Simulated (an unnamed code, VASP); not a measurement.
# CsB6 at 2 levels of theory: results, times and hardware

The system is a crystal of composition CsB6. A run at the r²SCAN level (7 atoms, 8×8×8 k mesh) took 3.3 min in VASP, with 1 MPI rank on an Intel Xeon Platinum 8375C (Ice Lake).

Starting cell: 7 atoms, space group Pm-3m, edges of 4.404 Å, angles of 90°, 12.21 Å³ per atom. Relaxation of cell and atoms, run with the unnamed code. Further output: fields on a grid. Settings: plane waves to 420 eV with PAW; a 4×4×4 k mesh; no spin polarisation; PBEsol. Result: relaxed volume 11.50 Å³/atom, no gap.

Another cell: 7 atoms, space group Pm-3m, edges of 4.302 Å, angles of 90°, 11.37 Å³ per atom. Single point with forces and stress, run with VASP 6.6.1. Settings: plane waves to 550 eV with PAW (B, Cs_sv); an 8×8×8 k mesh; no spin polarisation. r²SCAN took 3.3 min with 1 MPI rank on an Intel Xeon Platinum 8375C (Ice Lake). Result: no gap, pressure 6.1 GPa, largest force 0.993 eV/Å.

The forces show that the atoms are well away from equilibrium. The time of r²SCAN includes a first step with PBE, which took 59 s.

Each step of the r²SCAN run was launched with `mpirun -np 1 vasp_std > vasp.out`.

Times are wall-clock times, each measured once on a host shared with other jobs, which makes it rough. The unnamed code was a development build of December 2026. The results hold for the settings shown, and need not be converged.
